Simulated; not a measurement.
# What r²SCAN and CCSD(T) cost for AlPH4S

AlPH4S (SMILES [PH2][AlH][SH]) has 7 atoms, and is taken here as neutral and with spin multiplicity 1. A run at the CCSD(T)/def2-TZVP level (135 basis functions) needed 23 s, on 1 thread of an Intel Xeon at 2.5 GHz (Skylake/Cascade Lake). Every run below took under a minute.

Neighbour distances include: Al–S 2.20 Å, Al–P 2.34 Å, S–H 1.35 Å, P–H 1.43 Å. Single points, run with an electronic-structure code. Hardware for each run: 1 thread of an Intel Xeon at 2.5 GHz (Skylake/Cascade Lake).

| Method | Basis | Energy (hartree) | Correlation energy (hartree) | HOMO–LUMO gap (eV) | Dipole (D) | Wall time | Notes |
| --- | --- | --- | --- | --- | --- | --- | --- |
| PBE0 | def2-TZVPD (168 functions) | −984.07219 | – | 6.05 | 1.00 | 14 s | also forces |
| CCSD(T) | def2-TZVP (135 functions) | −983.06748 | −0.46887 | – | – | 23 s | 15 frozen orbitals |

No cost ratio is given, since the runs differ in settings.

Another geometry was used too. Neighbour distances include: Al–S 2.20 Å, Al–P 2.32 Å, S–H 1.33 Å, P–H 1.40 Å. Single point, computed with an electronic-structure code. Settings: def2-SVP (74 functions); no search from other starts. r²SCAN-D4 took 2.8 s on 1 thread of an Intel Xeon at 2.5 GHz (Skylake/Cascade Lake). Result: energy −984.02239 hartree.

The CCSD(T)/def2-TZVP run was launched with `dft run input.yaml --threads 1 --pin off --max-ram 2610MiB --events-out events.jsonl --progress --plain --runs-dir runs`.

Times are wall-clock times, each measured once on a shared host, where other jobs can slow it. The times of the program are those of a development build of December 2026. Unless noted, its times include a search for a lower state from other starts. Results belong to these settings; their convergence is not shown here.
